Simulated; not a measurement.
# The cost of calculations on Mg16Si8CO34

The system is a slab of composition Mg16Si8CO34. A run at the r²SCAN+rVV10 level (59 atoms, 2×2×1 k mesh) needed 2.3 min, on 8 threads of an Arm Neoverse V2.

Cell: 59 atoms, edges of 9.512, 11.960 and 21.544 Å, angles of 90°. Single points with forces, computed with an electronic-structure code. Settings: a 2×2×1 k mesh; no spin polarisation. Each one ran with 8 threads of an Arm Neoverse V2.

| Method | Basis | Gap (eV) | Largest force (eV/Å) | Wall time |
| --- | --- | --- | --- | --- |
| PBE | PAW, 420 eV | 1.76 | 3.432 | 36 s |
| r²SCAN+rVV10 | PAW, 500 eV | 2.29 | 3.764 | 2.3 min |

No ratio is drawn from the two times, since the runs differ in settings. The forces show that the atoms are well away from equilibrium.

The r²SCAN+rVV10 run was launched with `dft run input.yaml --threads 8 --pin off --max-ram 12288MiB --backend cpu --events-out ev --progress --plain --runs-dir out`.

Times are wall-clock times, each measured once on a shared host, where other jobs can slow it. The times of the program are those of a development build of December 2026. Gaps lie between the cell's highest filled and lowest empty level on the k mesh. Results belong to these settings; their convergence is not shown here.
